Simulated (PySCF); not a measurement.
# Timings for C5H14OSi: OPBE, PBE0 and more

C5H14OSi (SMILES CCC(C)(C)O[SiH3]) has 21 atoms, and is taken here as neutral and with spin multiplicity 1. An NMR calculation at the PBE0/pcSseg-1 level (196 basis functions) finished in 46 s in PySCF, on 1 thread of an Intel Xeon Platinum 8375C (Ice Lake). Every run below took under five minutes.

Neighbour distances include: Si–O 1.61 Å, C–O 1.41 Å, C–C 1.52 to 1.54 Å, Si–H 1.46 to 1.47 Å. NMR calculations, computed with PySCF 2.14.0 (with in-house routines). Settings: density fitting. Hardware for each run: 1 thread of an Intel Xeon Platinum 8375C (Ice Lake).
- OPBE (IGLO-II, 251 functions; continuum solvent, dimethylsulfoxide; also field gradients): 56 s; mean C shielding 154.5 ppm, mean H shielding 29.83 ppm, HOMO–LUMO gap 6.53 eV
- PBE0 (pcSseg-1, 196 functions; also field gradients): 46 s; mean C shielding 150.1 ppm, mean H shielding 29.66 ppm, HOMO–LUMO gap 8.53 eV
- WP04 (6-311G**, 218 functions): 95 s; mean C shielding 142.1 ppm, mean H shielding 30.51 ppm, HOMO–LUMO gap 8.03 eV

No ratio to OPBE/IGLO-II is drawn for PBE0/pcSseg-1 or WP04/6-311G**, since the runs differ in settings.

Each time is the wall time of a single run on a shared host, where other jobs can slow it. Results belong to these settings; their convergence is not shown here.
